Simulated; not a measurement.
# The cost of calculations on B2H3OF

B2H3OF has 7 atoms, and is taken here as neutral and with spin multiplicity 1. A run at the CCSD(T)/def2-TZVPP level (166 basis functions) took 39 s, on 2 threads of an Arm Neoverse V2.

Neighbour distances: B–O 1.37 Å, B–B 1.58 Å, F–H 0.94 Å, B–H 1.18 Å. No bond of normal length joins B2H2O and HF, which come within 2.18 Å. Single points, run with an electronic-structure code. Settings: def2-TZVPP (166 functions). Hardware for each run: 2 threads of an Arm Neoverse V2.

| Method | Energy (hartree) | Correlation energy (hartree) | HOMO–LUMO gap (eV) | Wall time | Notes |
| --- | --- | --- | --- | --- | --- |
| PBE-D4 | −226.41369 | – | – | 1.1 s |  |
| r²SCAN-D4 | −226.55642 | – | – | 2.2 s |  |
| B3LYP-D4 | −226.69016 | – | – | 1.7 s |  |
| PBE0-D4 | −226.42347 | – | 6.16 | 1.6 s |  |
| ωB97M-V | −226.59831 | – | – | 6.0 s |  |
| CCSD(T) | −226.25628 | −0.73920 | – | 39 s | 4 frozen orbitals |

With matching settings and hardware, r²SCAN-D4 took about 2.0 times as long as PBE-D4, ωB97M-V about 5.2 times and CCSD(T) about 33 times.

The CCSD(T) run was launched with `dft run in.yaml --threads 2 --pin off --events-out ev --progress --plain --max-ram 4352MiB`.

Times are wall-clock times, each measured once on a host shared with other jobs, which makes it rough. The program was a development build of December 2026, and later builds may differ in speed. Unless noted, its times include a search for a lower state from other starts. The results hold for the settings shown, and need not be converged.
